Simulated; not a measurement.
# Timings for Zn2SO: PBE, HSE06 and more

The system is a crystal of composition Zn2SO. A run at the HSE06 level (4 atoms, 6×6×2 k mesh) needed 18 s, on 4 threads of an AMD EPYC 7R13 (Zen 3). Every run below took under a minute.

Cell: 4 atoms, space group P3m1, edges of 3.527, 3.527 and 5.753 Å, angles of 90°, 90° and 120°, 15.49 Å³ per atom. Single points with forces and stress, run with an electronic-structure code. Settings: no spin polarisation.
- PBE (plane waves to 420 eV with PAW; 12×12×4 mesh; also bands on a path): 8.9 s on 2 threads of an Arm Neoverse V1; no gap, pressure 3.6 GPa, largest force 0.103 eV/Å
- r²SCAN (plane waves to 500 eV with PAW; 6×6×4 mesh): 3.8 s on 4 threads of an AMD EPYC 7R13 (Zen 3); gap 0.31 eV, pressure 0.0 GPa, largest force 0.005 eV/Å
- HSE06 (plane waves to 420 eV with PAW; 6×6×2 mesh): 18 s on 4 threads of an AMD EPYC 7R13 (Zen 3); gap 1.10 eV, pressure 1.6 GPa, largest force 0.068 eV/Å

No ratio to PBE is drawn for r²SCAN or HSE06, since the runs differ in hardware and settings.

The HSE06 run was launched with `dft run input.yaml --threads 4 --pin off --max-ram 3686MiB --backend cpu --events-out ev --progress --plain --runs-dir out`.

Times are wall-clock times, each measured once on a host shared with other jobs, which makes it rough. The program was a development build of December 2026, and later builds may differ in speed. Gaps are read on the k mesh, which can miss the band edges. The results hold for the settings shown, and need not be converged.
